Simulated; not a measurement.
# CFMgO2: results and run times by method

CFMgO2 (SMILES O=[C][O][Mg][F]) has 5 atoms, and is taken here as neutral and with spin multiplicity 2. A run at the MP2/def2-TZVPP level (156 basis functions) took 5.7 s, on 1 thread of an Arm Neoverse V1.

Neighbour distances: Mg–F 1.78 Å, Mg–O 2.37 Å, C–O 1.16 to 1.18 Å. Single points, computed with an electronic-structure code. Settings: unrestricted. Each run used 1 thread of an Arm Neoverse V1.

| Method | Basis | Energy (hartree) | Correlation energy (hartree) | Dipole (D) | Wall time | Notes |
| --- | --- | --- | --- | --- | --- | --- |
| PBE0 | def2-TZVPD (192 functions) | −488.27647 | – | 2.50 | 14 s | also forces |
| MP2 | def2-TZVPP (156 functions) | −487.90255 | −1.04043 | – | 5.7 s | 5 frozen orbitals |
| CCSD(T) | def2-SVP (74 functions) | −487.15579 | −0.71788 | – | 22 s | 5 frozen orbitals |

No ratio to PBE0/def2-TZVPD is drawn for MP2/def2-TZVPP or CCSD(T)/def2-SVP, since the runs differ in settings.

Another geometry was used too. Neighbour distances: Mg–F 1.76 Å, Mg–O 2.50 Å, C–O 1.14 to 1.15 Å. Single point, computed with an electronic-structure code. Settings: def2-SVP (74 functions); unrestricted; no search from other starts. r²SCAN-D4 took 3.3 s on 1 thread of an Arm Neoverse V1. Result: energy −488.10221 hartree.

The MP2/def2-TZVPP run was launched with `dft run input.yaml --threads 1 --pin off --max-ram 2610MiB --events-out events.jsonl --progress --plain --runs-dir runs`.

Each time is the wall time of a single run on a host shared with other jobs, which makes it rough. The times of the program are those of a development build of December 2026. Unless noted, its times include a search for a lower state from other starts. The results hold for the settings shown, and need not be converged.
